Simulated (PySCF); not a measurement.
# How long does PBE0 take for C8H8O2?

C8H8O2 (SMILES O=Cc1ccc(CO)cc1) has 18 atoms, and is taken here as neutral and with spin multiplicity 1. An NMR calculation at the PBE0/pcSseg-1 level (210 basis functions) needed 36 s in PySCF, on 1 thread of an Intel Xeon Platinum 8488C (Sapphire Rapids). Every run below took under five minutes.

Neighbour distances: C–O 1.21 to 1.40 Å, C–C 1.39 to 1.51 Å, O–H 0.96 Å, C–H 1.09 to 1.12 Å. TDDFT calculation with polarisability, run with PySCF 2.14.0 (with in-house routines). Settings: def2-SVPD (270 functions); density fitting; continuum solvent, dichloromethane. CAM-B3LYP (6 singlets) took 72 s on 1 thread of an Intel Xeon Platinum 8488C (Sapphire Rapids). Result: lowest singlet excitation 4.04 eV, HOMO–LUMO gap 7.77 eV.

The geometry is the same as above. NMR calculation, computed with PySCF 2.14.0 (with in-house routines). Settings: pcSseg-1 (210 functions); density fitting; continuum solvent, dichloromethane. PBE0 took 36 s on 1 thread of an Intel Xeon Platinum 8488C (Sapphire Rapids). Result: mean C shielding 47.2 ppm, mean H shielding 24.62 ppm, HOMO–LUMO gap 5.58 eV.

Each time is the wall time of a single run on a host shared with other jobs, which makes it rough. The results hold for the settings shown, and need not be converged.
